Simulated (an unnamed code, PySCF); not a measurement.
# Na3H3S3: results and run times by method

Na3H3S3 has 9 atoms, and is taken here as neutral and with spin multiplicity 1. A run at the B3LYP-D3(BJ)/ma-def2-SVP level (138 basis functions) needed 3.9 s in PySCF, on 1 thread of an Arm Neoverse V2.

Neighbour distances: Na–S 2.63 to 2.65 Å, Na–Na 3.91 to 4.03 Å, S–H 1.36 to 1.37 Å. Single point, run with PySCF 2.14.0 (with in-house routines). Settings: ma-def2-SVP (138 functions); density fitting. B3LYP-D3(BJ) took 3.9 s on 1 thread of an Arm Neoverse V2. Result: energy −1683.07312 hartree, HOMO–LUMO gap 4.87 eV, dipole 0.90 D.

Neighbour distances at the start: Na–S 2.64 Å, Na–Na 3.96 Å, S–H 1.36 Å. Geometry optimisation, computed with the unnamed code. Settings: def2-SVP (114 functions), HF. Result: energy −1679.60054 hartree, dipole 0.79 D.

Times are wall-clock times, each measured once on a shared host, where other jobs can slow it. The unnamed code was a development build of December 2026. The results hold for the settings shown, and need not be converged.
